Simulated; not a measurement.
# CH3BeN at 3 levels of theory: results, times and hardware

CH3BeN (SMILES [BeH][N]=C) has 6 atoms, and is taken here as neutral and with spin multiplicity 1. A run at the CCSD(T)/def2-TZVPP level (123 basis functions) needed 29 s, on 1 thread of an AMD EPYC (Zen 3).

Neighbour distances: C–N 1.25 Å, Be–N 1.49 Å, C–H 1.11 Å, Be–H 1.32 Å. Single points, computed with an electronic-structure code. Each one ran with 1 thread of an AMD EPYC (Zen 3).

| Method | Basis | Energy (hartree) | Correlation energy (hartree) | HOMO–LUMO gap (eV) | Dipole (D) | Wall time | Notes |
| --- | --- | --- | --- | --- | --- | --- | --- |
| PBE0 | def2-TZVPD (123 functions) | −109.28566 | – | 5.11 | 2.05 | 7.5 s | also forces |
| CCSD(T) | def2-TZVPP (123 functions) | −109.20692 | −0.47575 | – | – | 29 s | 2 frozen orbitals |

No ratio is drawn from the two times, since the runs differ in settings. A busy host probably lengthened the run of PBE0/def2-TZVPD.

Another geometry was used too. Neighbour distances: C–N 1.24 Å, Be–N 1.50 Å, C–H 1.10 Å, Be–H 1.27 Å. Single point, run with an electronic-structure code. Settings: def2-SVP (52 functions); no search from other starts. r²SCAN-D4 took 2.6 s on 1 thread of an AMD EPYC (Zen 3). Result: energy −109.23320 hartree.

The CCSD(T)/def2-TZVPP run was launched with `dft run input.yaml --threads 1 --pin off --max-ram 2610MiB --events-out events.jsonl --progress --plain --runs-dir runs`.

Times are wall-clock times, each measured once on a shared host, where other jobs can slow it. The times of the program are those of a development build of December 2026. Unless noted, its times include a search for a lower state from other starts. Results belong to these settings; their convergence is not shown here.
